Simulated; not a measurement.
# The cost of calculations on CH4AlFOSi

CH4AlFOSi has 9 atoms, and is taken here as neutral and with spin multiplicity 1. A run at the CCSD(T)/def2-TZVPP level (233 basis functions) finished in 22 s, on 4 threads of an Intel Xeon 6975P-C (Granite Rapids). Every run below took under a minute.

Neighbour distances include: Al–Si 2.48 Å, Al–F 1.64 Å, Si–O 1.67 Å, Al–O 1.72 Å. Single points, computed with an electronic-structure code. Each run used 4 threads of an Intel Xeon 6975P-C (Granite Rapids).

| Method | Basis | Energy (hartree) | Correlation energy (hartree) | HOMO–LUMO gap (eV) | Dipole (D) | Wall time | Notes |
| --- | --- | --- | --- | --- | --- | --- | --- |
| PBE-D4 | def2-TZVPP (233 functions) | −747.27094 | – | 5.40 | 1.82 | 1.2 s | also forces |
| r²SCAN-D4 | def2-TZVPP (233 functions) | −747.63476 | – | 6.04 | 1.81 | 1.9 s | also forces |
| B3LYP-D4 | def2-TZVPP (233 functions) | −747.84078 | – | 6.89 | 1.90 | 3.0 s | also forces |
| PBE0-D4 | def2-TZVPP (233 functions) | −747.32723 | – | 7.42 | – | 1.4 s |  |
| ωB97X-V | def2-TZVPP (233 functions) | −747.62758 | – | 11.66 | – | 3.2 s |  |
| B2PLYP | def2-TZVPP (233 functions) | −747.41580 | – | – | – | 3.2 s | 13 frozen orbitals |
| MP2 | def2-QZVPP (431 functions) | −746.58082 | −0.91860 | – | – | 9.0 s | 13 frozen orbitals |
| CCSD(T) | def2-TZVPP (233 functions) | −746.54122 | −0.90583 | – | – | 22 s | 13 frozen orbitals |

With matching settings and hardware, r²SCAN-D4/def2-TZVPP took about 1.6 times as long as PBE-D4/def2-TZVPP, and B3LYP-D4/def2-TZVPP about 2.5 times. No ratio to PBE-D4/def2-TZVPP is drawn for the other higher levels, since the runs differ in settings.

The CCSD(T)/def2-TZVPP run was launched with `dft run in.yaml --threads 4 --pin off --events-out ev --progress --plain --max-ram 10444MiB`.

Each time is the wall time of a single run on a host shared with other jobs, which makes it rough. The program was a development build of December 2026, and later builds may differ in speed. Unless noted, its times include a search for a lower state from other starts. The results hold for the settings shown, and need not be converged.
